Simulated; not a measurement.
How long does r²SCAN take for C2H5BSi?

C2H5BSi (SMILES B1C2[SiH2]C12) has 9 atoms, and is taken here as neutral and with spin multiplicity 1. A run at the r²SCAN-D4/def2-SVP level (85 basis functions) took 0.77 s, on 2 threads of an Intel Xeon Platinum 8488C (Sapphire Rapids).

Neighbour distances include: Si–C 1.87 Å, C–C 1.67 Å, B–C 1.50 Å, Si–H 1.46 Å. Single points, run with an electronic-structure code. Hardware for each run: 2 threads of an Intel Xeon Platinum 8488C (Sapphire Rapids).

Method     Basis                    Energy (hartree)  Wall time  Notes
r²SCAN-D4  def2-SVP (85 functions)  −393.21796        0.77 s     no search from other starts
HF         STO-3G (29 functions)    −387.58950        0.10 s

No cost ratio is given, since the runs differ in settings.

The r²SCAN-D4/def2-SVP run was launched with:
    dft run input.yaml --threads 2 --pin off --max-ram 4350MiB --events-out events.jsonl --progress --plain --runs-dir runs

Each time is the wall time of a single run on a shared host, where other jobs can slow it. The program was a development build of December 2026, and later builds may differ in speed. Unless noted, its times include a search for a lower state from other starts. Results belong to these settings; their convergence is not shown here.
